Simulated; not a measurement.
# How long does CCSD(T) take for C2H4AlClO?

C2H4AlClO (SMILES O[CH]1[CH2][Al]1[Cl]) has 9 atoms, and is taken here as neutral and with spin multiplicity 1. A run at the CCSD(T)/def2-TZVPP level (233 basis functions) finished in 95 s, on 4 threads of an Arm Neoverse V1. Every run below took under five minutes.

Neighbour distances include: Al–Cl 2.08 Å, Al–C 1.89 to 1.92 Å, C–O 1.40 Å, C–C 1.57 Å. Single points, computed with an electronic-structure code. Each one ran with 4 threads of an Arm Neoverse V1.

| Method | Basis | Energy (hartree) | Correlation energy (hartree) | HOMO–LUMO gap (eV) | Dipole (D) | Wall time | Notes |
| --- | --- | --- | --- | --- | --- | --- | --- |
| PBE-D4 | def2-TZVPP (233 functions) | −856.05191 | – | 2.77 | 1.11 | 2.4 s | also forces |
| r²SCAN-D4 | def2-TZVPP (233 functions) | −856.41270 | – | 3.26 | 1.17 | 4.5 s | also forces |
| PBE0-D4 | def2-TZVPP (233 functions) | −856.11702 | – | 4.75 | – | 2.8 s |  |
| ωB97M-V | def2-TZVPP (233 functions) | −856.45475 | – | 8.60 | 1.36 | 11 s | also forces |
| ωB97X-V | def2-TZVPP (233 functions) | −856.39288 | – | 9.00 | – | 7.0 s |  |
| B2PLYP | def2-TZVPP (233 functions) | −856.18380 | – | – | – | 5.0 s | 13 frozen orbitals |
| MP2 | def2-QZVPP (431 functions) | −855.34210 | −0.90205 | – | – | 18 s | 13 frozen orbitals |
| CCSD(T) | def2-TZVPP (233 functions) | −855.32383 | −0.91037 | – | – | 95 s | 13 frozen orbitals |

At the same numerical settings on the same kind of machine, r²SCAN-D4/def2-TZVPP took about 1.9 times as long as PBE-D4/def2-TZVPP, and ωB97M-V/def2-TZVPP about 4.4 times. No ratio to PBE-D4/def2-TZVPP is drawn for the other higher levels, since the runs differ in settings.

The CCSD(T)/def2-TZVPP run was launched with `dft run in.yaml --threads 4 --pin off --events-out ev --progress --plain --max-ram 10444MiB`.

Times are wall-clock times, each measured once on a host shared with other jobs, which makes it rough. The program was a development build of December 2026, and later builds may differ in speed. Unless noted, its times include a search for a lower state from other starts. The results hold for the settings shown, and need not be converged.
